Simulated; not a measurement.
# C7H3N2P: results and run times by method

C7H3N2P (SMILES N#Cc1ccpc(C#N)c1) has 13 atoms, and is taken here as neutral and with spin multiplicity 1. A run at the CCSD(T)/def2-SVP level (159 basis functions) took 90 s, on 2 threads of an Arm Neoverse V2. Every run below took under five minutes.

Neighbour distances: C–P 1.74 to 1.77 Å, C–N 1.16 Å, C–C 1.39 to 1.44 Å, C–H 1.09 Å. Single points, computed with an electronic-structure code. Each run used 2 threads of an Arm Neoverse V2.

| Method | Basis | Energy (hartree) | Correlation energy (hartree) | Wall time | Notes |
| --- | --- | --- | --- | --- | --- |
| MP2 | def2-TZVPP (363 functions) | −718.15335 | −1.58509 | 25 s | 14 frozen orbitals |
| CCSD(T) | def2-SVP (159 functions) | −717.43286 | −1.40564 | 90 s | 14 frozen orbitals |

No ratio is drawn from the two times, since the runs differ in settings.

Another geometry was used too. Neighbour distances: C–P 1.74 to 1.76 Å, C–N 1.15 Å, C–C 1.37 to 1.42 Å, C–H 1.08 Å. Single point, run with an electronic-structure code. Settings: def2-SVP (159 functions); no search from other starts. r²SCAN-D4 took 4.2 s on 2 threads of an Arm Neoverse V2. Result: energy −718.72989 hartree, HOMO–LUMO gap 3.54 eV.

The CCSD(T)/def2-SVP run was launched with `dft run input.yaml --threads 2 --pin off --max-ram 5220MiB --events-out events.jsonl --progress --plain --runs-dir runs`.

Each time is the wall time of a single run on a host shared with other jobs, which makes it rough. The program was a development build of December 2026, and later builds may differ in speed. Unless noted, its times include a search for a lower state from other starts. Results belong to these settings; their convergence is not shown here.
